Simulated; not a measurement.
# Timings for SnPHF2: HF and r²SCAN

SnPHF2 (SMILES F.F[P][Sn]) has 5 atoms, and is taken here as neutral and with spin multiplicity 1. A run at the r²SCAN-D4/def2-SVP level (77 basis functions) finished in 0.98 s, on 1 thread of an Intel Xeon 6975P-C (Granite Rapids). Every run below took under ten seconds.

Neighbour distances: Sn–P 2.42 Å, P–F 1.77 Å, F–H 0.97 Å. No bond of normal length joins HF and SnPF, which come within 1.51 Å. Single points, computed with an electronic-structure code. Each one ran with 1 thread of an Intel Xeon 6975P-C (Granite Rapids).

| Method | Basis | Energy (hartree) | HOMO–LUMO gap (eV) | Wall time | Notes |
| --- | --- | --- | --- | --- | --- |
| r²SCAN-D4 | def2-SVP (77 functions) | −755.64674 | 1.83 | 0.98 s | no search from other starts; core potential |
| HF | STO-3G (47 functions) | −6496.74751 | – | 0.52 s |  |

No cost ratio is given, since the runs differ in settings.

The r²SCAN-D4/def2-SVP run was launched with `dft run input.yaml --threads 1 --pin off --max-ram 2610MiB --events-out events.jsonl --progress --plain --runs-dir runs`.

Each time is the wall time of a single run on a host shared with other jobs, which makes it rough. The program was a development build of December 2026, and later builds may differ in speed. Unless noted, its times include a search for a lower state from other starts. Results belong to these settings; their convergence is not shown here.
